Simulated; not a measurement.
# The cost of calculations on WSe2

WSe2 has 3 atoms, and is taken here as neutral and with spin multiplicity 5, which need not be its ground state. A run at the RPA@PBE/def2-TZVP level (136 basis functions) finished in 1.7 s, on 4 threads of an AMD EPYC 9R45 (Zen 5), building on an earlier run. Every run below took under ten seconds.

Neighbour distances: W–Se 2.33 Å. Single points, computed with an electronic-structure code. Settings: def2-TZVP (136 functions); unrestricted; no search from other starts; core potential; started from an earlier run. Hardware for each run: 4 threads of an AMD EPYC 9R45 (Zen 5).

| Method | Energy (hartree) | Correlation energy (hartree) | Wall time | Notes |
| --- | --- | --- | --- | --- |
| PBE-D4 | −4869.51201 | – | 1.1 s |  |
| revPBE-D4 | −4869.87163 | – | 1.1 s |  |
| r²SCAN-D4 | −4870.20235 | – | 2.9 s |  |
| LC-ωPBE | −4869.50099 | – | 3.8 s |  |
| PBE0-D4 | −4869.60256 | – | 2.3 s |  |
| r²SCANh-D4 | −4870.16943 | – | 3.7 s |  |
| PBE-QIDH | −4868.82089 | – | 6.5 s | 18 frozen orbitals |
| RPA@PBE | −4867.26020 | −1.24046 | 1.7 s | 18 frozen orbitals |

No ratio to PBE-D4 is drawn for the higher levels, because of a start from an earlier run. ⟨S²⟩ of the unrestricted determinant reaches 6.31, against 6.00 for a pure spin state.

The RPA@PBE run was launched with `dft run in.yaml --threads 4 --pin off --events-out ev --progress --plain --max-ram 3916MiB`.

Times are wall-clock times, each measured once on a host shared with other jobs, which makes it rough. The program was a development build of December 2026, and later builds may differ in speed. The results hold for the settings shown, and need not be converged.
